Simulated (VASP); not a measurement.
BaTiGe2N6 at 2 levels of theory: results, times and hardware

The system is a crystal of composition BaTiGe2N6. A run at the r²SCAN level (10 atoms, 4×4×4 k mesh) took 9.5 min in VASP, with 1 MPI rank on an Intel Xeon. Every run below took under ten minutes.

Cell: 10 atoms, space group R-3, edges of 5.394, 5.394 and 6.643 Å, angles of 66°, 90° and 60°, 14.78 Å³ per atom. Single points with forces and stress, run with VASP 6.6.1. Settings: a 4×4×4 k mesh; no spin polarisation. Each one ran with 1 MPI rank on an Intel Xeon.

Method  Basis                                Gap (eV)  Pressure (GPa)  Largest force (eV/Å)  Wall time  Notes
RPBE    PAW (Ba_sv, Ge_d, N, Ti_sv), 600 eV  none      59.8            19.060                3.5 min
r²SCAN  PAW (Ba_sv, Ge_d, N, Ti_sv), 660 eV  none      54.6            18.907                9.5 min    also fields on a grid

No ratio is drawn from the two times, since the runs differ in settings. The forces show that the atoms are well away from equilibrium. The time of r²SCAN includes a first step with PBE, which took 3.2 min.

Each step of the r²SCAN run was launched with:
    mpirun -np 1 vasp_std > vasp.out

Times are wall-clock times, each measured once on a host shared with other jobs, which makes it rough. The results hold for the settings shown, and need not be converged.
